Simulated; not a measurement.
# CH4FOSi at 4 levels of theory: results, times and hardware

CH4FOSi (SMILES C[SiH]([O-])F) has 8 atoms, and is taken here with a charge of −1 and with spin multiplicity 1. A run at the CCSD(T)/def2-SVPD level (122 basis functions) took 19 s, on 2 threads of an Intel Xeon at 2.5 GHz (Skylake/Cascade Lake). Every run below took under a minute.

Neighbour distances include: Si–F 1.72 Å, Si–O 1.59 Å, Si–C 1.92 Å, Si–H 1.53 Å. Single points, computed with an electronic-structure code. Hardware for each run: 2 threads of an Intel Xeon at 2.5 GHz (Skylake/Cascade Lake).

| Method | Basis | Energy (hartree) | Correlation energy (hartree) | HOMO–LUMO gap (eV) | Wall time | Notes |
| --- | --- | --- | --- | --- | --- | --- |
| PBE0 | def2-TZVPD (196 functions) | −504.98602 | – | 5.56 | 6.3 s | also forces |
| MP2 | def2-TZVPPD (233 functions) | −504.48699 | −0.81963 | – | 9.3 s | 8 frozen orbitals |
| CCSD(T) | def2-SVPD (122 functions) | −504.02368 | −0.71700 | – | 19 s | 8 frozen orbitals |

No ratio to PBE0/def2-TZVPD is drawn for MP2/def2-TZVPPD or CCSD(T)/def2-SVPD, since the runs differ in settings.

Another geometry was used too. Neighbour distances include: Si–F 1.67 Å, Si–O 1.53 Å, Si–C 1.91 Å, Si–H 1.49 Å. Single point, run with an electronic-structure code. Settings: def2-SVPD (122 functions); no search from other starts. r²SCAN-D4 took 3.3 s on 2 threads of an Intel Xeon at 2.5 GHz (Skylake/Cascade Lake). Result: energy −504.85162 hartree.

The CCSD(T)/def2-SVPD run was launched with `dft run input.yaml --threads 2 --pin off --max-ram 4350MiB --events-out events.jsonl --progress --plain --runs-dir runs`.

Times are wall-clock times, each measured once on a shared host, where other jobs can slow it. The times of the program are those of a development build of December 2026. Unless noted, its times include a search for a lower state from other starts. Results belong to these settings; their convergence is not shown here.
